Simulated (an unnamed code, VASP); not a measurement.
# Timings for SnSe: PBE, G₀W₀+BSE@LDA and more

The system is a crystal of composition SnSe. A run at the G₀W₀+BSE@LDA level (2 atoms, 5×5×5 k mesh) finished in 8.1 min in VASP, with 1 MPI rank on an Intel Xeon 6975P-C (Granite Rapids).

Cell: 2 atoms, space group F-43m, edges of 4.795 Å, angles of 60°, 38.99 Å³ per atom. Single points, run with VASP 6.6.1. Settings: no spin polarisation.

| Method | Basis | k mesh | Gap (eV) | Lowest direct exciton (eV) | Pressure (GPa) | Wall time | Hardware | Notes |
| --- | --- | --- | --- | --- | --- | --- | --- | --- |
| PBE | PAW (Se, Sn_d), 520 eV | 7×7×7 | 0.30 | – | 0.0 | 13 s | 1 MPI rank, Intel Xeon 6975P-C (Granite Rapids) |  |
| r²SCAN | PAW (Se, Sn_d), 520 eV | 4×4×4 | 0.14 | – | −1.0 | 24 s | 1 MPI rank, Intel Xeon 6975P-C (Granite Rapids) | also fields on a grid |
| HF | PAW (Se, Sn_d), 520 eV | 4×4×4 | 4.58 | – | 2.5 | 16 min | 1 MPI rank, Intel Xeon Platinum 8488C (Sapphire Rapids) | also fields on a grid |
| B3LYP | PAW (Se, Sn_d), 520 eV | 4×4×4 | 0.90 | – | 0.9 | 30 min | 1 MPI rank, Intel Xeon Platinum 8259CL (Cascade Lake) |  |
| HSE06 | PAW (Se, Sn_d), 520 eV | 4×4×4 | 0.40 | – | −0.7 | 26 min | 1 MPI rank, Intel Xeon Platinum 8259CL (Cascade Lake) | also fields on a grid |
| PBE0 | PAW (Se, Sn_d), 520 eV | 4×4×4 | 1.04 | – | −0.8 | 34 min | 1 MPI rank, Intel Xeon Platinum 8259CL (Cascade Lake) |  |
| G₀W₀@PBE | PAW (Se_GW, Sn_d_GW), 450 eV | 3×3×3 | 1.27 | – | – | 45 min | 1 MPI rank, Intel Xeon 6975P-C (Granite Rapids) | 492 bands; screening to 150 eV; low-scaling algorithm; PRECFOCK = Fast |
| G₀W₀@r²SCAN | PAW (Se_GW, Sn_d_GW), 500 eV | 3×3×3 | 1.35 | – | – | 23 min | 1 MPI rank, AMD EPYC 7R43 (Zen 3) | 303 bands; screening to 200 eV; PRECFOCK = Fast |
| evGW@PBEsol | PAW (Se_GW, Sn_d_GW), 450 eV | 3×3×3 | 1.60 | – | – | 18 min | 1 MPI rank, Intel Xeon 6975P-C (Granite Rapids) | 752 bands; screening to 200 eV; 4 iterations; PRECFOCK = Fast |
| G₀W₀+BSE@LDA | PAW (Se_GW, Sn_d_GW), 500 eV | 5×5×5 | 0.61 | 0.87 | – | 8.1 min | 1 MPI rank, Intel Xeon 6975P-C (Granite Rapids) | 113 bands; screening to 100 eV; BSE over 4 filled and 4 empty bands; PRECFOCK = Fast in GW |

No ratio to PBE is drawn for the higher levels, since the runs differ in hardware or settings. The 1.27 eV of G₀W₀@PBE is a quasiparticle gap; its starting point has 0.86 eV. The exciton of G₀W₀+BSE@LDA is to be compared with that run's direct quasiparticle gap of 1.07 eV. The times of r²SCAN, HF, B3LYP, HSE06 and PBE0 include a first step with PBE, which took 4.9 s, 8.8 s, 28 s, 24 s and 24 s. Of the 8.1 min for G₀W₀+BSE@LDA, the GW step itself took 5.7 min and the BSE step took 61 s.

The starting cell is the same as above. Relaxations of cell and atoms, computed with the unnamed code. Settings: plane waves to 420 eV with PAW; no spin polarisation.

| Method | k mesh | Relaxed volume (Å³/atom) | Gap (eV) |
| --- | --- | --- | --- |
| PBE-D4 | 7×7×7 | 37.37 | 0.19 |
| HF | 4×4×4 | 42.35 | 4.74 |
| B3LYP | 4×4×4 | 40.16 | 0.96 |

No ratio to PBE-D4 is drawn for B3LYP, since the runs differ in hardware and settings.

Starting cell: 2 atoms, space group F-43m, edges of 4.320 Å, angles of 60°, 28.50 Å³ per atom. Relaxations of cell and atoms, run with the unnamed code. Settings: a 12×12×12 k mesh; no spin polarisation.

| Method | Basis | Relaxed volume (Å³/atom) | Gap (eV) |
| --- | --- | --- | --- |
| PBE | PAW, 420 eV | 38.92 | 0.05 |
| r²SCAN | PAW, 500 eV | 37.93 | 0.04 |

Each step of the G₀W₀+BSE@LDA run was launched with `mpirun -np 1 vasp_std > vasp.out`.

Times are wall-clock times, each measured once on a shared host, where other jobs can slow it. The unnamed code was a development build of December 2026. Gaps are read on the k mesh, which can miss the band edges. Results belong to these settings; their convergence is not shown here.
